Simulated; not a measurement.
# CHFSSn at 2 levels of theory: results, times and hardware

CHFSSn (SMILES [F][Sn]1=[CH][S]1) has 5 atoms, and is taken here as neutral and with spin multiplicity 3, which need not be its ground state. A run at the PBE0/def2-TZVPD level (188 basis functions) needed 20 s, on 1 thread of an Arm Neoverse V1. Every run below took under a minute.

Neighbour distances include: Sn–S 2.80 Å, Sn–F 1.98 Å, Sn–C 2.27 Å, C–S 1.64 Å. Single point, computed with an electronic-structure code. Settings: def2-TZVPD (188 functions); unrestricted; core potential. PBE0 took 20 s on 1 thread of an Arm Neoverse V1. Result: energy −750.79630 hartree.

Another geometry was used too. Neighbour distances include: Sn–S 2.61 Å, Sn–F 2.06 Å, Sn–C 2.30 Å, C–S 1.65 Å. Single point, run with an electronic-structure code. Settings: def2-SVP (77 functions); unrestricted; no search from other starts; core potential. r²SCAN-D4 took 5.1 s on 1 thread of an Arm Neoverse V1. Result: energy −750.72972 hartree.

The PBE0/def2-TZVPD run was launched with `dft run input.yaml --threads 1 --pin off --max-ram 2610MiB --events-out events.jsonl --progress --plain --runs-dir runs`.

Times are wall-clock times, each measured once on a shared host, where other jobs can slow it. The times of the program are those of a development build of December 2026. Unless noted, its times include a search for a lower state from other starts. Results belong to these settings; their convergence is not shown here.
